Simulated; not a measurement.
# How long does CCSD(T) take for C3H12Si?

C3H12Si has 16 atoms, and is taken here as neutral and with spin multiplicity 1. A run at the CCSD(T)/def2-TZVPP level (303 basis functions) finished in 2.7 min, on 8 threads of an Arm Neoverse V1. Every run below took under five minutes.

Neighbour distances: Si–C 1.87 Å, Si–H 1.49 Å, C–H 1.09 Å, H–H 0.75 Å. No bond of normal length joins C3H10Si and H2, which come within 2.81 Å. The geometry need not be a minimum. Single points, run with an electronic-structure code. Each one ran with 8 threads of an Arm Neoverse V1.

| Method | Basis | Energy (hartree) | Correlation energy (hartree) | HOMO–LUMO gap (eV) | Wall time | Notes |
| --- | --- | --- | --- | --- | --- | --- |
| BLYP-D4 | def2-TZVPP (303 functions) | −411.01938 | – | – | 1.8 s |  |
| PBE-D4 | def2-TZVPP (303 functions) | −410.75937 | – | – | 1.7 s |  |
| B97M-V | def2-TZVPP (303 functions) | −411.02273 | – | – | 6.5 s |  |
| r²SCAN-D4 | def2-TZVPP (303 functions) | −410.98686 | – | – | 2.9 s |  |
| HF | STO-3G (36 functions) | −404.81508 | – | – | 0.10 s |  |
| B3LYP-D4 | def2-TZVPP (303 functions) | −411.14756 | – | – | 1.9 s |  |
| PBE0-D4 | def2-TZVPP (303 functions) | −410.81927 | – | 9.67 | 2.1 s |  |
| ωB97M-V | def2-TZVPP (303 functions) | −410.97271 | – | – | 5.5 s |  |
| B2PLYP | def2-TZVPP (303 functions) | −410.84381 | – | – | 3.9 s | 8 frozen orbitals |
| MP2 | def2-QZVPP (601 functions) | −410.34231 | −0.74734 | – | 31 s | 8 frozen orbitals |
| RPA@PBE | def2-TZVPP (303 functions) | −410.79440 | −1.25803 | – | 4.0 s | 8 frozen orbitals |
| CCSD(T) | def2-TZVPP (303 functions) | −410.37450 | −0.79507 | – | 2.7 min | 8 frozen orbitals |

On like hardware and at like settings, B2PLYP/def2-TZVPP took about 2.3 times as long as PBE-D4/def2-TZVPP, RPA@PBE/def2-TZVPP about 2.4 times and CCSD(T)/def2-TZVPP about 98 times. No ratio to PBE-D4/def2-TZVPP is drawn for MP2/def2-QZVPP, since the runs differ in settings.

The CCSD(T)/def2-TZVPP run was launched with `dft run in.yaml --threads 8 --pin off --events-out ev --progress --plain --max-ram 19148MiB`.

Times are wall-clock times, each measured once on a host shared with other jobs, which makes it rough. The program was a development build of December 2026, and later builds may differ in speed. Unless noted, its times include a search for a lower state from other starts. Results belong to these settings; their convergence is not shown here.
